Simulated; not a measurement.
# Timings for C5H5BFN: r²SCAN and PBE0

C5H5BFN (SMILES Bc1ccc(F)nc1) has 13 atoms, and is taken here as neutral and with spin multiplicity 3, which need not be its ground state. A run at the PBE0/def2-SVPD level (203 basis functions) finished in 12 s, on 2 threads of an Intel Xeon 6975P-C (Granite Rapids). Every run below took under a minute.

Neighbour distances include: C–F 1.33 Å, C–N 1.31 to 1.33 Å, C–C 1.39 to 1.42 Å, B–C 1.54 Å. Single point, computed with an electronic-structure code. Settings: def2-SVPD (203 functions); unrestricted. PBE0 took 12 s on 2 threads of an Intel Xeon 6975P-C (Granite Rapids). Result: energy −372.15667 hartree.

Another geometry was used too. Neighbour distances include: C–F 1.34 Å, C–N 1.31 to 1.32 Å, C–C 1.38 to 1.41 Å, B–C 1.55 Å. Single point, run with an electronic-structure code. Settings: def2-SVP (137 functions); unrestricted; no search from other starts. r²SCAN-D4 took 4.2 s on 2 threads of an Intel Xeon 6975P-C (Granite Rapids). Result: energy −372.35332 hartree.

The PBE0/def2-SVPD run was launched with `dft run input.yaml --threads 2 --pin off --max-ram 5220MiB --events-out events.jsonl --progress --plain --runs-dir runs`.

Each time is the wall time of a single run on a host shared with other jobs, which makes it rough. The times of the program are those of a development build of December 2026. Unless noted, its times include a search for a lower state from other starts. The results hold for the settings shown, and need not be converged.
